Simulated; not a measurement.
# The cost of calculations on CH2LiO

CH2LiO (SMILES [Li][CH]O) has 5 atoms, and is taken here as neutral and with spin multiplicity 2. A run at the CCSD(T)/def2-TZVPP level (109 basis functions) finished in 17 s, on 2 threads of an Arm Neoverse V1. Every run below took under a minute.

Neighbour distances: C–O 1.38 Å, Li–C 1.91 Å, O–H 0.96 Å, C–H 1.10 Å. Single points, computed with an electronic-structure code. Settings: def2-TZVPP (109 functions); unrestricted. Each run used 2 threads of an Arm Neoverse V1.
- PBE-D4: 3.5 s; energy −121.85688 hartree
- r²SCAN-D4: 4.7 s; energy −121.94335 hartree
- B3LYP-D4: 4.1 s; energy −122.02344 hartree
- PBE0-D4: 1.9 s; energy −121.86100 hartree
- ωB97M-V: 6.0 s; energy −121.95742 hartree
- CCSD(T) (2 frozen orbitals): 17 s; energy −121.77344 hartree, correlation energy −0.46760 hartree

No ratio to PBE-D4 is drawn for the higher levels, because of different settings or searches for a lower state.

The CCSD(T) run was launched with `dft run in.yaml --threads 2 --pin off --events-out ev --progress --plain --max-ram 4352MiB`.

Times are wall-clock times, each measured once on a host shared with other jobs, which makes it rough. The times of the program are those of a development build of December 2026. Unless noted, its times include a search for a lower state from other starts. Results belong to these settings; their convergence is not shown here.
